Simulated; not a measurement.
# What r²SCAN and PBE0 cost for GeSiH3O

GeSiH3O (SMILES [SiH3][O+]=[Ge]) has 6 atoms, and is taken here with a charge of +1 and with spin multiplicity 3, which need not be its ground state. A run at the PBE0/def2-TZVPD level (164 basis functions) needed 3.5 min, on 1 thread of an AMD EPYC (Zen 3).

Neighbour distances: Ge–O 1.69 Å, Si–O 1.76 Å, Si–H 1.47 Å. Single point, computed with an electronic-structure code. Settings: def2-TZVPD (164 functions); unrestricted. PBE0 took 3.5 min on 1 thread of an AMD EPYC (Zen 3). Result: energy −2442.69776 hartree.

Another geometry was used too. Neighbour distances: Ge–O 1.61 Å, Si–O 1.82 Å, Si–H 1.46 Å. Single point, run with an electronic-structure code. Settings: def2-SVP (79 functions); unrestricted; no search from other starts. r²SCAN-D4 took 25 s on 1 thread of an AMD EPYC (Zen 3). Result: energy −2442.62684 hartree.

The PBE0/def2-TZVPD run was launched with `dft run input.yaml --threads 1 --pin off --max-ram 2610MiB --events-out events.jsonl --progress --plain --runs-dir runs`.

Each time is the wall time of a single run on a host shared with other jobs, which makes it rough. The program was a development build of December 2026, and later builds may differ in speed. Unless noted, its times include a search for a lower state from other starts. The results hold for the settings shown, and need not be converged.
